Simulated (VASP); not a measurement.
# What PBEsol and r²SCAN cost for ReGeSi

The system is a crystal of composition ReGeSi. A run at the r²SCAN level (6 atoms, 10×10×4 k mesh) needed 12 min in VASP, with 1 MPI rank on an AMD EPYC (Zen 5).

Starting cell: 6 atoms, space group P4/nmm, edges of 3.169, 3.169 and 8.000 Å, angles of 90°, 13.39 Å³ per atom. Relaxation of cell and atoms, computed with VASP 6.6.1. Settings: plane waves to 600 eV with PAW (Ge_d, Re, Si); a 6×6×4 k mesh; no spin polarisation. PBEsol took 9.8 min with 1 MPI rank on an AMD EPYC 9R14 (Zen 4). Result: relaxed volume 14.19 Å³/atom, no gap.

Another cell: 6 atoms, space group P4/nmm, edges of 3.246, 3.246 and 8.184 Å, angles of 90°, 14.37 Å³ per atom. Single point with forces and stress, run with VASP 6.6.1. Settings: plane waves to 660 eV with PAW (Ge_d, Re, Si); a 10×10×4 k mesh; no spin polarisation. r²SCAN took 12 min with 1 MPI rank on an AMD EPYC (Zen 5). Result: no gap, pressure −4.5 GPa, largest force 0.514 eV/Å.

The forces show that the atoms are well away from equilibrium. The time of r²SCAN includes a first step with PBE, which took 3.1 min.

Each step of the r²SCAN run was launched with `mpirun -np 1 vasp_std > vasp.out`.

Times are wall-clock times, each measured once on a shared host, where other jobs can slow it. Results belong to these settings; their convergence is not shown here.
